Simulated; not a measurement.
# Au2ZnF8: results and run times by method

The system is a periodic cell of composition Au2ZnF8. A run at the HSE06 level (22 atoms, 4×2×2 k mesh) finished in 4.6 min, on 6 threads of an AMD EPYC 9R14 (Zen 4).

Cell: 22 atoms, space group P2_1/c, edges of 5.517, 5.513 and 10.771 Å, angles of 90°, 109.7° and 90°, 14.02 Å³ per atom. Single points with forces, stress, DOS, Bader charges, populations and fields on a grid, computed with an electronic-structure code. Settings: no spin polarisation. Each one ran with 6 threads of an AMD EPYC 9R14 (Zen 4).

| Method | Basis | k mesh | Gap (eV) | Pressure (GPa) | Largest force (eV/Å) | Wall time | Notes |
| --- | --- | --- | --- | --- | --- | --- | --- |
| r²SCAN | PAW (an earlier set), 500 eV | 4×4×2 | 2.31 | 0.0 | 0.002 | 60 s | also bands on a path |
| HSE06 | PAW (an earlier set), 420 eV | 4×2×2 | 3.92 | 0.1 | 0.436 | 4.6 min | also bands on a path |
| PBE0 | PAW (an earlier set), 420 eV | 4×2×2 | 4.70 | 0.1 | 0.424 | 2.2 min |  |

No ratio to r²SCAN is drawn for HSE06 or PBE0, since the runs differ in settings.

Starting cell: 22 atoms, space group P2_1/c, edges of 5.487, 5.518 and 10.831 Å, angles of 90°, 109.3° and 90°, 14.07 Å³ per atom. Relaxation of cell and atoms, computed with an electronic-structure code. Settings: plane waves to 500 eV with PAW (an earlier set); a 4×4×2 k mesh; no spin polarisation. r²SCAN took 81 s on 6 threads of an AMD EPYC 9R14 (Zen 4). Result: relaxed volume 14.02 Å³/atom, gap 2.31 eV.

The HSE06 run was launched with `dft run input.yaml --threads 6 --pin off --max-ram 14336MiB --backend cpu --events-out ev --progress --plain --runs-dir out`.

Each time is the wall time of a single run on a host shared with other jobs, which makes it rough. The times of the program are those of a development build of December 2026. Gaps are read on the k mesh, which can miss the band edges. Results belong to these settings; their convergence is not shown here.
